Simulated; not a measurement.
# AlSi3PH10O: results and run times by method

AlSi3PH10O (SMILES O[Si]([SiH3])(P)[AlH][SiH3]) has 16 atoms, and is taken here as neutral and with spin multiplicity 1. A geometry optimisation at the PBE0-D4/STO-3G level (60 basis functions) finished in 79 s, on 1 thread of an Intel Xeon Platinum 8375C (Ice Lake). Every run below took under five minutes.

Neighbour distances at the start include: Si–P 2.20 Å, Si–Si 2.25 Å, Al–Si 2.35 to 2.36 Å, Si–O 1.77 Å. Geometry optimisations, computed with an electronic-structure code.
- PBE (6-31G*, 130 functions): 1.8 min on 2 threads of an Arm Neoverse V1; energy −1532.57972 hartree, dipole 1.49 D
- PBE0-D4 (STO-3G, 60 functions): 79 s on 1 thread of an Intel Xeon Platinum 8375C (Ice Lake); energy −1514.97860 hartree, dipole 1.72 D

No ratio is drawn from the two times, since the runs differ in hardware and settings.

The PBE0-D4/STO-3G run was launched with `dft run input.yaml --threads 1 --pin off --max-ram 2048MiB --backend cpu --events-out ev --progress --plain --runs-dir out`.

Each time is the wall time of a single run on a shared host, where other jobs can slow it. The times of the program are those of a development build of December 2026. Unless noted, its times include a search for a lower state from other starts. The results hold for the settings shown, and need not be converged.
